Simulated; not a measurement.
# AgCuO at 2 levels of theory: results, times and hardware

The system is a periodic cell of composition AgCuO. A run at the HSE06 level (48 atoms, 1×1×1 k mesh) finished in 33 s, on one NVIDIA H100 GPU and 2 threads of an AMD EPYC 7R13 (Zen 3). Every run below took under a minute.

Cell: 48 atoms, space group P1, edges of 8.934 Å, angles of 90°, 14.86 Å³ per atom. Single point with forces, populations and analysis of states, computed with an electronic-structure code. Settings: plane waves to 420 eV with PAW; a 1×1×1 k mesh; no spin polarisation. HSE06 took 33 s on one NVIDIA H100 GPU and 2 threads of an AMD EPYC 7R13 (Zen 3). Result: gap 1.52 eV, largest force 0.252 eV/Å.

Starting cell: 48 atoms, space group P1, edges of 8.930 Å, angles of 90°, 14.83 Å³ per atom. Relaxation of the atoms and part of the cell, computed with an electronic-structure code. Further output: populations and fields on a grid. Settings: plane waves to 420 eV with PAW; a 1×1×1 shifted k mesh; no spin polarisation; symmetry off. PBEsol took 11 s on one NVIDIA H100 GPU and 2 threads of an AMD EPYC 7R13 (Zen 3). Result: relaxed volume 14.86 Å³/atom, gap 0.76 eV.

The HSE06 run was launched with `dft run in.yaml --threads 2 --pin off --max-ram 20900MiB --runs-dir r --events-out ev --progress --plain --backend cuda --devices 0, --max-vram 18GiB`.

Times are wall-clock times, each measured once on a host shared with other jobs, which makes it rough. Other jobs may have used the GPU too. The program was a development build of December 2026, and later builds may differ in speed. Gaps are read on the k mesh, which can miss the band edges. The 1×1×1 mesh is coarse, and a denser one would cost more. Results belong to these settings; their convergence is not shown here.
